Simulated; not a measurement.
# CsPb26Se27: results and run times by method

The system is a supercell of composition CsPb26Se27 with a charge of −1 per cell. A run at the r²SCAN level (54 atoms, 2×2×2 k mesh) finished in 3.2 min, on 4 threads of an Arm Neoverse V1.

Starting cell: 54 atoms, edges of 12.985 Å, angles of 60°, 28.67 Å³ per atom. Relaxation of the atoms, run with an electronic-structure code. Further output: populations, fields on a grid and field gradients. Settings: plane waves to 420 eV with PAW; a 2×2×2 k mesh; no spin polarisation. PBE took 5.2 min on 4 threads of an Arm Neoverse V1. Result: gap 0.47 eV.

Cell: 54 atoms, edges of 12.985 Å, angles of 60°, 28.67 Å³ per atom. Its atoms' positions may differ from those above. Single point with forces, stress, populations and field gradients, run with an electronic-structure code. Settings: plane waves to 500 eV with PAW; a 2×2×2 k mesh; no spin polarisation. r²SCAN took 3.2 min on 4 threads of an Arm Neoverse V1. Result: gap 0.73 eV, largest force 0.065 eV/Å.

The r²SCAN run was launched with `dft run input.yaml --threads 4 --pin off --max-ram 10240MiB --backend cpu --events-out ev --progress --plain --runs-dir out`.

Each time is the wall time of a single run on a host shared with other jobs, which makes it rough. The program was a development build of December 2026, and later builds may differ in speed. Gaps lie between the cell's highest filled and lowest empty level on the k mesh. The results hold for the settings shown, and need not be converged.
